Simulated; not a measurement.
NaBHS at 6 levels of theory: results, times and hardware

NaBHS has 4 atoms, and is taken here with a charge of −1 and with spin multiplicity 1. A run at the CCSD(T)/def2-TZVPPD level (140 basis functions) needed 16 s, on 2 threads of an Arm Neoverse V2.

Neighbour distances: B–S 1.80 Å, S–H 1.35 Å. No bond of normal length joins Na and BHS, which come within 3.84 Å. Single points, run with an electronic-structure code. Settings: def2-TZVPPD (140 functions). Each one ran with 2 threads of an Arm Neoverse V2.

Method     Energy (hartree)  Correlation energy (hartree)  HOMO–LUMO gap (eV)  Wall time  Notes
PBE-D4     −585.55509        –                             –                   8.0 s
r²SCAN-D4  −585.79294        –                             –                   18 s
B3LYP-D4   −585.91868        –                             –                   5.0 s
PBE0-D4    −585.59370        –                             0.79                3.9 s
ωB97M-V    −585.80971        –                             –                   15 s
CCSD(T)    −585.07407        −0.50165                      –                   16 s       7 frozen orbitals

On like hardware and at like settings, r²SCAN-D4 took about 2.2 times as long as PBE-D4, ωB97M-V about 1.8 times and CCSD(T) about 2.0 times. The highest filled level lies above zero in at least one run, where the extra charge is then held only by the finite basis. The T1 diagnostic reaches 0.051, so coupled cluster is less dependable here than usual.

The CCSD(T) run was launched with:
    dft run in.yaml --threads 2 --pin off --events-out ev --progress --plain --max-ram 4352MiB

Each time is the wall time of a single run on a shared host, where other jobs can slow it. The program was a development build of December 2026, and later builds may differ in speed. Unless noted, its times include a search for a lower state from other starts. The results hold for the settings shown, and need not be converged.
